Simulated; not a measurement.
# How long does r²SCAN take for Hf31ZnHO64?

The system is a supercell of composition Hf31ZnHO64. A run at the r²SCAN level (97 atoms, 1×1×1 k mesh) needed 6.2 s, on one NVIDIA H100 GPU and 4 threads of an AMD EPYC 7R13 (Zen 3).

Cell: 97 atoms, edges of 10.323, 10.425 and 10.705 Å, angles of 90°, 99.7° and 90°, 11.71 Å³ per atom. Single points with forces, run with an electronic-structure code. Settings: a 1×1×1 k mesh; spin-polarised; total moment held. Hardware for each run: one NVIDIA H100 GPU and 4 threads of an AMD EPYC 7R13 (Zen 3).

| Method | Basis | Gap (eV) | Largest force (eV/Å) | Net moment (μB) | Wall time | Notes |
| --- | --- | --- | --- | --- | --- | --- |
| PBE | PAW (an earlier set), 420 eV | 0.06 | 0.029 | 1.00 | 3.5 s | started from an earlier run |
| r²SCAN | PAW (an earlier set), 500 eV | 0.08 | 0.440 | 1.00 | 6.2 s |  |

No cost ratio is given, since the runs differ in settings.

Each time is the wall time of a single run on a shared host, where other jobs can slow it. Other jobs may have used the GPU too. The times of the program are those of a development build of December 2026. With spin, its times can include a search for a lower state. Gaps lie between the cell's highest filled and lowest empty level on the k mesh. The results hold for the settings shown, and need not be converged.
